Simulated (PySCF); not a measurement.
# C6H9BO2: results and run times by method

C6H9BO2 (SMILES C#CB1OCCC(C)O1) has 18 atoms, and is taken here as neutral and with spin multiplicity 1. An NMR calculation at the PBE0/pcSseg-1 level (198 basis functions) needed 34 s in PySCF, on 1 thread of an Arm Neoverse V2. Every run below took under a minute.

Neighbour distances include: C–O 1.41 to 1.42 Å, B–O 1.36 Å, C–C 1.20 to 1.53 Å, B–C 1.53 Å. NMR calculations, run with PySCF 2.14.0 (with in-house routines). Settings: density fitting. Hardware for each run: 1 thread of an Arm Neoverse V2.

| Method | Basis | Mean C shielding (ppm) | Mean H shielding (ppm) | HOMO–LUMO gap (eV) | Wall time | Notes |
| --- | --- | --- | --- | --- | --- | --- |
| CAM-B3LYP | pcSseg-1 (198 functions) | 120.2 | 29.38 | 10.18 | 43 s |  |
| PBE0 | pcSseg-1 (198 functions) | 122.8 | 29.31 | 7.70 | 34 s | also field gradients |
| mPW1PW91 | IGLO-II (252 functions) | 124.9 | 29.84 | 7.71 | 45 s | also field gradients |

No ratio to CAM-B3LYP/pcSseg-1 is drawn for PBE0/pcSseg-1 or mPW1PW91/IGLO-II, since the runs differ in settings.

Times are wall-clock times, each measured once on a host shared with other jobs, which makes it rough. Results belong to these settings; their convergence is not shown here.
